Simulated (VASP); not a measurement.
# The cost of calculations on Li3Ga2

The system is a crystal of composition Li3Ga2. A relaxation of cell and atoms at the r²SCAN level (5 atoms, 7×7×7 k mesh) finished in 40 min in VASP, with 1 MPI rank on an Intel Xeon.

Starting cell: 5 atoms, space group R-3m, edges of 5.274 Å, angles of 48.9°, 15.30 Å³ per atom. Relaxations of cell and atoms, run with VASP 6.6.1. Settings: plane waves to 600 eV with PAW (Ga_d, Li_sv); no spin polarisation.

| Method | k mesh | Relaxed volume (Å³/atom) | Gap (eV) | Wall time | Hardware |
| --- | --- | --- | --- | --- | --- |
| PBE | 6×6×6 | 15.10 | none | 2.3 min | 1 MPI rank, Intel Xeon 6975P-C (Granite Rapids) |
| r²SCAN | 7×7×7 | 14.75 | none | 40 min | 1 MPI rank, Intel Xeon |

No ratio is drawn from the two times, since the runs differ in hardware and settings. The time of r²SCAN includes a first step with PBE, which took 97 s.

Each step of the r²SCAN run was launched with `mpirun -np 1 vasp_std > vasp.out`.

Times are wall-clock times, each measured once on a shared host, where other jobs can slow it. Results belong to these settings; their convergence is not shown here.
